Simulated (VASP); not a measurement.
# Rb at 3 levels of theory: results, times and hardware

The system is a crystal of composition Rb. A run at the r²SCAN level (8 atoms, 4×4×4 k mesh) needed 70 min in VASP, with 1 MPI rank on an Intel Xeon (Emerald Rapids).

Cell: 8 atoms, space group C2/c, edges of 12.603, 12.603 and 8.007 Å, angles of 105.3°, 105.3° and 36.2°, 90.26 Å³ per atom. Single points with forces and stress, run with VASP 6.6.1. Settings: a 4×4×4 k mesh; no spin polarisation.
- PBE-D3(BJ) (plane waves to 520 eV with PAW (Rb_sv)): 16 min with 1 MPI rank on an AMD EPYC 9R45 (Zen 5); no gap, pressure −0.1 GPa, largest force 0.032 eV/Å
- PBEsol (plane waves to 520 eV with PAW (Rb_sv)): 23 min with 1 MPI rank on an Intel Xeon Platinum 8488C (Sapphire Rapids); no gap, pressure −0.1 GPa, largest force 0.028 eV/Å
- r²SCAN (plane waves to 550 eV with PAW (Rb_sv); also fields on a grid): 70 min with 1 MPI rank on an Intel Xeon (Emerald Rapids); no gap, pressure 0.2 GPa, largest force 0.037 eV/Å

No ratio to PBE-D3(BJ) is drawn for r²SCAN, since the runs differ in hardware and settings. The time of r²SCAN includes a first step with PBE, which took 17 min.

Each step of the r²SCAN run was launched with `mpirun -np 1 vasp_std > vasp.out`.

Each time is the wall time of a single run on a host shared with other jobs, which makes it rough. Results belong to these settings; their convergence is not shown here.
